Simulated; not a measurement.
# Timings for SrBeGe: PBE and r²SCAN

The system is a crystal of composition SrBeGe. A run at the r²SCAN level (3 atoms, 9×9×8 k mesh) needed 79 s, on 1 thread of an Arm Neoverse N1.

Cell: 3 atoms, space group P-6m2, edges of 4.074, 4.074 and 4.641 Å, angles of 90°, 90° and 120°, 22.23 Å³ per atom. Single points with forces, stress, Bader charges and fields on a grid, run with an electronic-structure code. Settings: plane waves to 500 eV with PAW; a 9×9×8 k mesh; no spin polarisation. Hardware for each run: 1 thread of an Arm Neoverse N1.

| Method | Gap (eV) | Pressure (GPa) | Wall time |
| --- | --- | --- | --- |
| PBE | none | −0.2 | 61 s |
| r²SCAN | none | −0.6 | 79 s |

No ratio is drawn from the two times, since the runs differ in settings.

The r²SCAN run was launched with `dft run input.yaml --threads 1 --pin off --max-ram 2560MiB --backend cpu --events-out ev --progress --plain --runs-dir out`.

Each time is the wall time of a single run on a host shared with other jobs, which makes it rough. The program was a development build of December 2026, and later builds may differ in speed. Results belong to these settings; their convergence is not shown here.
